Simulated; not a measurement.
# How long does CCSD(T) take for C2H6Sn2?

C2H6Sn2 has 10 atoms, and is taken here as neutral and with spin multiplicity 1. A run at the CCSD(T)/def2-SVP level (110 basis functions) took 22 s, on 2 threads of an Intel Xeon at 2.7 GHz. Every run below took under a minute.

Neighbour distances include: Sn–Sn 2.96 Å, Sn–C 2.25 Å, C–C 1.52 Å, Sn–H 2.03 Å. Single points, computed with an electronic-structure code. Settings: core potential. Each run used 2 threads of an Intel Xeon at 2.7 GHz.

| Method | Basis | Energy (hartree) | Correlation energy (hartree) | Wall time | Notes |
| --- | --- | --- | --- | --- | --- |
| MP2 | def2-TZVPP (246 functions) | −506.91972 | −1.00435 | 9.9 s | 10 frozen orbitals |
| CCSD(T) | def2-SVP (110 functions) | −506.38564 | −0.57259 | 22 s | 10 frozen orbitals |

No ratio is drawn from the two times, since the runs differ in settings.

The CCSD(T)/def2-SVP run was launched with `dft run input.yaml --threads 2 --pin off --max-ram 4350MiB --events-out events.jsonl --progress --plain --runs-dir runs`.

Times are wall-clock times, each measured once on a host shared with other jobs, which makes it rough. The program was a development build of December 2026, and later builds may differ in speed. Unless noted, its times include a search for a lower state from other starts. The results hold for the settings shown, and need not be converged.
